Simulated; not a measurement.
CH6AsNZn: results and run times by method

CH6AsNZn (SMILES N[CH2][Zn][AsH2]) has 10 atoms, and is taken here as neutral and with spin multiplicity 1. A run at the CCSD(T)/def2-TZVPP level (258 basis functions) needed 5.1 min, on 4 threads of an Arm Neoverse V1. Every run below took under ten minutes.

Neighbour distances include: Zn–As 2.39 Å, Zn–C 1.97 Å, C–N 1.46 Å, As–H 1.53 Å. Single points, computed with an electronic-structure code. Each run used 4 threads of an Arm Neoverse V1.

Method      Basis                       Energy (hartree)  Correlation energy (hartree)  HOMO–LUMO gap (eV)  Dipole (D)  Wall time  Notes
LDA         def2-TZVPP (258 functions)  −4104.74519       –                             3.77                –           1.6 s
BLYP-D4     def2-TZVPP (258 functions)  −4111.87235       –                             3.78                –           2.7 s
B97M-V      def2-TZVPP (258 functions)  −4110.98785       –                             4.20                –           14 s
r²SCAN-D4   def2-TZVPP (258 functions)  −4111.69086       –                             4.35                2.00        6.0 s      also forces
HSE06-D4    def2-TZVPP (258 functions)  −4111.13467       –                             5.02                –           5.5 s
PBE0-D4     def2-TZVPP (258 functions)  −4111.14047       –                             5.77                –           4.9 s
r²SCANh-D4  def2-TZVPP (258 functions)  −4111.66463       –                             5.06                –           8.0 s
PBE-QIDH    def2-TZVPP (258 functions)  −4110.55026       –                             –                   –           8.0 s      20 frozen orbitals
MP2         def2-QZVPP (483 functions)  −4109.44926       −1.52500                      –                   –           28 s       20 frozen orbitals
RPA@PBE     def2-TZVPP (258 functions)  −4109.46789       −1.71497                      –                   –           6.5 s      20 frozen orbitals
CCSD(T)     def2-TZVPP (258 functions)  −4109.03363       −1.20086                      –                   –           5.1 min    20 frozen orbitals

With matching settings and hardware, PBE-QIDH/def2-TZVPP took about 5.0 times as long as LDA/def2-TZVPP, RPA@PBE/def2-TZVPP about 4.1 times and CCSD(T)/def2-TZVPP about 190 times. No ratio to LDA/def2-TZVPP is drawn for r²SCAN-D4/def2-TZVPP or MP2/def2-QZVPP, since the runs differ in settings.

The CCSD(T)/def2-TZVPP run was launched with:
    dft run in.yaml --threads 4 --pin off --events-out ev --progress --plain --max-ram 10444MiB

Each time is the wall time of a single run on a shared host, where other jobs can slow it. The program was a development build of December 2026, and later builds may differ in speed. Unless noted, its times include a search for a lower state from other starts. The results hold for the settings shown, and need not be converged.
